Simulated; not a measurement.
# What PBE and CCSDT(Q) cost for H2OCl

H2OCl has 4 atoms, and is taken here as neutral and with spin multiplicity 2. A run at the CCSDT(Q)/cc-pVDZ level (42 basis functions) took 43 s, on 1 thread of an Arm Neoverse V1. Every run below took under a minute.

Neighbour distances: Cl–H 1.60 Å, O–H 0.96 to 1.06 Å. The geometry need not be a minimum. Single points, computed with an electronic-structure code. Each run used 1 thread of an Arm Neoverse V1.

| Method | Basis | Energy (hartree) | Correlation energy (hartree) | Dipole (D) | Wall time | Notes |
| --- | --- | --- | --- | --- | --- | --- |
| LDA | cc-pVDZ (42 functions) | −534.50400 | – | – | 2.2 s | unrestricted |
| PBE | cc-pVDZ (42 functions) | −536.28956 | – | – | 4.8 s | unrestricted |
| r²SCAN | cc-pVDZ (42 functions) | −536.48729 | – | 2.01 | 21 s | unrestricted; also forces |
| HF | cc-pVDZ (42 functions) | −535.45648 | – | – | 0.87 s | unrestricted |
| B3LYP | cc-pVDZ (42 functions) | −536.57007 | – | – | 4.1 s | unrestricted |
| PBE0 | cc-pVDZ (42 functions) | −536.32006 | – | 1.65 | 4.2 s | unrestricted; also forces |
| ωB97M-V | cc-pVDZ (42 functions) | −536.49281 | – | 1.56 | 19 s | unrestricted; also forces |
| B2PLYP | cc-pVDZ (42 functions) | −536.33654 | – | – | 6.0 s | 6 frozen orbitals; unrestricted |
| MP2 | cc-pVDZ (42 functions) | −535.78472 | −0.33725 | – | 2.4 s | 6 frozen orbitals; restricted open-shell |
| RPA@PBE | cc-pVDZ (42 functions) | −535.98150 | −0.58377 | – | 9.0 s | 6 frozen orbitals; unrestricted |
| MRCISD+Q(3,3) | cc-pVDZ (42 functions) | −535.81245 | – | – | 3.2 s | frozen core; restricted open-shell |
| CCSD(T) | cc-pVDZ (42 functions) | −535.81541 | −0.35893 | – | 9.5 s | 6 frozen orbitals; unrestricted; also forces |
| CCSDT | 6-31G (26 functions) | −535.56460 | −0.18809 | – | 42 s | no frozen orbitals; restricted open-shell |
| CCSDT(Q) | cc-pVDZ (42 functions) | −535.81676 | −0.36028 | – | 43 s | 6 frozen orbitals; unrestricted |

No ratio to PBE/cc-pVDZ is drawn for the higher levels, because of different settings or searches for a lower state. CCSDT(Q)/cc-pVDZ lies 1.35 millihartree below CCSD(T)/cc-pVDZ.

The CCSDT(Q)/cc-pVDZ run was launched with `dft run in.yaml --threads 1 --pin off --events-out ev --progress --plain --max-ram 2393MiB`.

Each time is the wall time of a single run on a shared host, where other jobs can slow it. The program was a development build of December 2026, and later builds may differ in speed. Unless noted, its times include a search for a lower state from other starts. Results belong to these settings; their convergence is not shown here.
